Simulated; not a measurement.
Ta3Te6: results and run times by method

Ta3Te6 has 9 atoms, and is taken here with a charge of +1 and with spin multiplicity 1. A run at the PBE0-D4/def2-TZVP level (420 basis functions) finished in 1.7 min, on 4 threads of an Arm Neoverse V1. Every run below took under five minutes.

Neighbour distances: Ta–Ta 2.65 to 3.21 Å, Ta–Te 2.54 to 2.91 Å. Single points, run with an electronic-structure code. Settings: def2-TZVP (420 functions); no search from other starts; core potential. Each run used 4 threads of an Arm Neoverse V1.

Method     Energy (hartree)  HOMO–LUMO gap (eV)  Wall time  Notes
PBE-D4     −1779.50071       –                   36 s       started from an earlier run
r²SCAN-D4  −1780.11268       0.03                66 s       started from an earlier run
PBE0-D4    −1779.42737       1.09                1.7 min

No ratio to PBE-D4 is drawn for r²SCAN-D4 or PBE0-D4, because of different settings or a start from an earlier run.

The PBE0-D4 run was launched with:
    dft run in.yaml --threads 4 --pin off --events-out ev --progress --plain --max-ram 6963MiB

Each time is the wall time of a single run on a shared host, where other jobs can slow it. The times of the program are those of a development build of December 2026. The results hold for the settings shown, and need not be converged.
